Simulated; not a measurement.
# Timings for CH2F2GaO: MP2 and CCSD(T)

CH2F2GaO has 7 atoms, and is taken here with a charge of +1 and with spin multiplicity 1. A run at the CCSD(T)/def2-SVP level (98 basis functions) needed 11 s, on 1 thread of an Intel Xeon 6975P-C (Granite Rapids). Every run below took under a minute.

Neighbour distances include: Ga–F 2.13 Å, C–F 1.33 to 1.56 Å, C–O 1.31 Å, O–H 0.98 Å. Single points, run with an electronic-structure code. Each run used 1 thread of an Intel Xeon 6975P-C (Granite Rapids).
- MP2 (def2-TZVPP, 200 functions; 13 frozen orbitals): 5.1 s; energy −2237.03267 hartree, correlation energy −1.07931 hartree
- CCSD(T) (def2-SVP, 98 functions; 13 frozen orbitals): 11 s; energy −2236.21873 hartree, correlation energy −0.90032 hartree

No ratio is drawn from the two times, since the runs differ in settings.

The CCSD(T)/def2-SVP run was launched with `dft run input.yaml --threads 1 --pin off --max-ram 2610MiB --events-out events.jsonl --progress --plain --runs-dir runs`.

Times are wall-clock times, each measured once on a shared host, where other jobs can slow it. The times of the program are those of a development build of December 2026. Unless noted, its times include a search for a lower state from other starts. Results belong to these settings; their convergence is not shown here.
